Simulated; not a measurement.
# C3H5N: results and run times by method

C3H5N has 9 atoms, and is taken here as neutral and with spin multiplicity 1. A run at the CCSD(T)/def2-TZVPP level (194 basis functions) took 61 s, on 2 threads of an Arm Neoverse V1. Every run below took under five minutes.

Neighbour distances: C–N 1.50 Å, C–C 1.22 to 1.40 Å, N–H 1.02 to 1.03 Å, C–H 1.06 to 1.09 Å. Single points, run with an electronic-structure code. Settings: def2-TZVPP (194 functions). Hardware for each run: 2 threads of an Arm Neoverse V1.
- PBE-D4: 1.7 s; energy −171.77154 hartree
- r²SCAN-D4: 3.7 s; energy −171.88337 hartree
- B3LYP-D4: 2.6 s; energy −172.00308 hartree
- PBE0-D4: 2.5 s; energy −171.78074 hartree, HOMO–LUMO gap 4.06 eV
- ωB97M-V: 8.0 s; energy −171.90985 hartree
- CCSD(T) (4 frozen orbitals): 61 s; energy −171.61735 hartree, correlation energy −0.75081 hartree

On like hardware and at like settings, r²SCAN-D4 took about 2.2 times as long as PBE-D4, ωB97M-V about 4.7 times and CCSD(T) about 36 times.

The CCSD(T) run was launched with `dft run in.yaml --threads 2 --pin off --events-out ev --progress --plain --max-ram 4352MiB`.

Times are wall-clock times, each measured once on a shared host, where other jobs can slow it. The times of the program are those of a development build of December 2026. Unless noted, its times include a search for a lower state from other starts. Results belong to these settings; their convergence is not shown here.
